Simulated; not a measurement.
# Timings for BH2O2Br: BLYP and PBE0

BH2O2Br (SMILES OB(O)Br) has 6 atoms, and is taken here as neutral and with spin multiplicity 3, which need not be its ground state. A run at the PBE0/def2-TZVPD level (192 basis functions) needed 93 s, on 2 threads of an AMD EPYC (Zen 3).

Neighbour distances: B–Br 1.94 Å, B–O 1.36 Å, O–H 0.96 Å. Single point, run with an electronic-structure code. Settings: def2-TZVPD (192 functions); unrestricted. PBE0 took 93 s on 2 threads of an AMD EPYC (Zen 3). Result: energy −2750.13660 hartree.

Another geometry was used too. Neighbour distances: B–Br 1.94 Å, B–O 1.35 Å, O–H 0.96 Å. Single point, computed with an electronic-structure code. Settings: cc-pVQZ (293 functions); unrestricted. BLYP took 2.3 min on 2 threads of an Intel Xeon at 2.5 GHz (Skylake/Cascade Lake). Result: energy −2750.67221 hartree.

The PBE0/def2-TZVPD run was launched with `dft run input.yaml --threads 2 --pin off --max-ram 4350MiB --events-out events.jsonl --progress --plain --runs-dir runs`.

Each time is the wall time of a single run on a shared host, where other jobs can slow it. The times of the program are those of a development build of December 2026. Unless noted, its times include a search for a lower state from other starts. The results hold for the settings shown, and need not be converged.
